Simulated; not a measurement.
# Timings for SnH2Se2Cl2: r²SCAN, CCSD(T) and more

SnH2Se2Cl2 (SMILES [Cl][SnH]([Cl])[Se][SeH]) has 7 atoms, and is taken here as neutral and with spin multiplicity 1. A run at the CCSD(T)/def2-SVP level (136 basis functions) finished in 44 s, on 2 threads of an Intel Xeon Platinum 8488C (Sapphire Rapids).

Neighbour distances include: Sn–Se 2.53 Å, Se–Se 2.34 Å, Sn–Cl 2.34 Å, Sn–H 1.71 Å. Single points, run with an electronic-structure code. Settings: core potential. Hardware for each run: 2 threads of an Intel Xeon Platinum 8488C (Sapphire Rapids).
- MP2 (def2-TZVPP, 258 functions; 32 frozen orbitals): 19 s; energy −5934.59899 hartree, correlation energy −1.23281 hartree
- CCSD(T) (def2-SVP, 136 functions; 32 frozen orbitals): 44 s; energy −5933.33683 hartree, correlation energy −0.89624 hartree

No cost ratio is given, since the runs differ in settings.

Another geometry was used too. Neighbour distances include: Sn–Se 2.65 Å, Se–Se 2.26 Å, Sn–Cl 2.32 to 2.33 Å, Sn–H 1.82 Å. Single point, computed with an electronic-structure code. Settings: def2-SVP (136 functions); no search from other starts; core potential. r²SCAN-D4 took 3.6 s on 2 threads of an Intel Xeon Platinum 8488C (Sapphire Rapids). Result: energy −5938.26702 hartree, HOMO–LUMO gap 3.12 eV.

The CCSD(T)/def2-SVP run was launched with `dft run input.yaml --threads 2 --pin off --max-ram 6090MiB --events-out events.jsonl --progress --plain --runs-dir runs`.

Each time is the wall time of a single run on a shared host, where other jobs can slow it. The program was a development build of December 2026, and later builds may differ in speed. Unless noted, its times include a search for a lower state from other starts. Results belong to these settings; their convergence is not shown here.
